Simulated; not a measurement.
# Timings for C4H7BGeS: r²SCAN, CCSD(T) and more

C4H7BGeS (SMILES SB1C=CC=[C]1[GeH3]) has 14 atoms, and is taken here as neutral and with spin multiplicity 1. A run at the CCSD(T)/def2-SVP level (155 basis functions) took 2.1 min, on 2 threads of an Intel Xeon at 2.5 GHz (Skylake/Cascade Lake).

Neighbour distances include: Ge–C 1.93 Å, B–S 1.78 Å, C–C 1.35 to 1.50 Å, B–C 1.58 to 1.59 Å. Single points, computed with an electronic-structure code. Each run used 2 threads of an Intel Xeon at 2.5 GHz (Skylake/Cascade Lake).

| Method | Basis | Energy (hartree) | Correlation energy (hartree) | HOMO–LUMO gap (eV) | Dipole (D) | Wall time | Notes |
| --- | --- | --- | --- | --- | --- | --- | --- |
| PBE0 | def2-SVPD (221 functions) | −2655.53656 | – | 3.96 | 0.81 | 30 s | also forces |
| MP2 | def2-TZVPP (343 functions) | −2654.34675 | −1.15676 | – | – | 66 s | 19 frozen orbitals |
| CCSD(T) | def2-SVP (155 functions) | −2653.65647 | −1.05992 | – | – | 2.1 min | 19 frozen orbitals |

No ratio to PBE0/def2-SVPD is drawn for MP2/def2-TZVPP or CCSD(T)/def2-SVP, since the runs differ in settings.

Another geometry was used too. Neighbour distances include: Ge–C 1.93 Å, B–S 1.76 Å, C–C 1.34 to 1.47 Å, B–C 1.57 to 1.58 Å. Single point, run with an electronic-structure code. Settings: def2-SVP (155 functions); no search from other starts. r²SCAN-D4 took 7.5 s on 2 threads of an Intel Xeon at 2.5 GHz (Skylake/Cascade Lake). Result: energy −2656.00289 hartree, HOMO–LUMO gap 2.30 eV.

The CCSD(T)/def2-SVP run was launched with `dft run input.yaml --threads 2 --pin off --max-ram 5220MiB --events-out events.jsonl --progress --plain --runs-dir runs`.

Each time is the wall time of a single run on a host shared with other jobs, which makes it rough. The times of the program are those of a development build of December 2026. Unless noted, its times include a search for a lower state from other starts. The results hold for the settings shown, and need not be converged.
